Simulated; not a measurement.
# How long does r²SCAN take for Au2S3?

The system is a crystal of composition Au2S3. A run at the r²SCAN level (5 atoms, 12×12×12 k mesh) needed 69 s, on 1 thread of an Arm Neoverse V1. Every run below took under five minutes.

Cell: 5 atoms, space group R-3m, edges of 7.860 Å, angles of 27.5°, 18.33 Å³ per atom. Single points with forces and stress, run with an electronic-structure code. Settings: a 12×12×12 k mesh; no spin polarisation. Each run used 1 thread of an Arm Neoverse V1.
- PBE (plane waves to 420 eV with PAW; also bands on a path, DOS, Bader charges, populations and fields on a grid): 2.3 min; no gap, pressure 0.0 GPa, largest force 0.004 eV/Å
- r²SCAN (plane waves to 500 eV with PAW): 69 s; no gap, pressure −2.0 GPa, largest force 0.121 eV/Å

No ratio is drawn from the two times, since the runs differ in settings.

The r²SCAN run was launched with `dft run input.yaml --threads 1 --pin off --max-ram 2560MiB --backend cpu --events-out ev --progress --plain --runs-dir out`.

Times are wall-clock times, each measured once on a shared host, where other jobs can slow it. The program was a development build of December 2026, and later builds may differ in speed. The results hold for the settings shown, and need not be converged.
